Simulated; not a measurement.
# Si3H4: results and run times by method

Si3H4 has 7 atoms, and is taken here with a charge of −1 and with spin multiplicity 2. A run at the r²SCAN-D4/def2-SVPD level (104 basis functions) needed 2.6 s, on 2 threads of an Intel Xeon 6975P-C (Granite Rapids). Every run below took under ten seconds.

Neighbour distances: Si–Si 2.24 to 2.41 Å, Si–H 1.48 to 1.59 Å. No bond of normal length joins Si3H2, H and H, which come within 1.95 Å. Single points, computed with an electronic-structure code. Settings: unrestricted. Each one ran with 2 threads of an Intel Xeon 6975P-C (Granite Rapids).

| Method | Basis | Energy (hartree) | Wall time | Notes |
| --- | --- | --- | --- | --- |
| r²SCAN-D4 | def2-SVPD (104 functions) | −870.42510 | 2.6 s | no search from other starts |
| HF | STO-3G (31 functions) | −858.68971 | 0.36 s |  |

No ratio is drawn from the two times, since the runs differ in settings.

The r²SCAN-D4/def2-SVPD run was launched with `dft run input.yaml --threads 2 --pin off --max-ram 4350MiB --events-out events.jsonl --progress --plain --runs-dir runs`.

Each time is the wall time of a single run on a shared host, where other jobs can slow it. The times of the program are those of a development build of December 2026. Unless noted, its times include a search for a lower state from other starts. The results hold for the settings shown, and need not be converged.
